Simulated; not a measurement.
# C2H7NOSi: results and run times by method

C2H7NOSi (SMILES NC1(O)C[SiH2]1) has 12 atoms, and is taken here as neutral and with spin multiplicity 1. A geometry optimisation at the B3LYP-D4/STO-3G level (36 basis functions) finished in 25 s, on 1 thread of an Arm Neoverse V1. Every run below took under a minute.

Neighbour distances at the start include: Si–C 1.89 to 1.93 Å, C–O 1.40 Å, C–N 1.40 Å, C–C 1.52 Å. Geometry optimisations, run with an electronic-structure code. Each one ran with 1 thread of an Arm Neoverse V1.

| Method | Basis | Energy (hartree) | Dipole (D) | Wall time |
| --- | --- | --- | --- | --- |
| LDA | 6-31G* (93 functions) | −496.91328 | 1.77 | 34 s |
| B3LYP-D4 | STO-3G (36 functions) | −493.75288 | 1.63 | 25 s |

No cost ratio is given, since the runs differ in settings.

The B3LYP-D4/STO-3G run was launched with `dft run input.yaml --threads 1 --pin off --max-ram 2048MiB --backend cpu --events-out ev --progress --plain --runs-dir out`.

Times are wall-clock times, each measured once on a host shared with other jobs, which makes it rough. The times of the program are those of a development build of December 2026. Unless noted, its times include a search for a lower state from other starts. The results hold for the settings shown, and need not be converged.
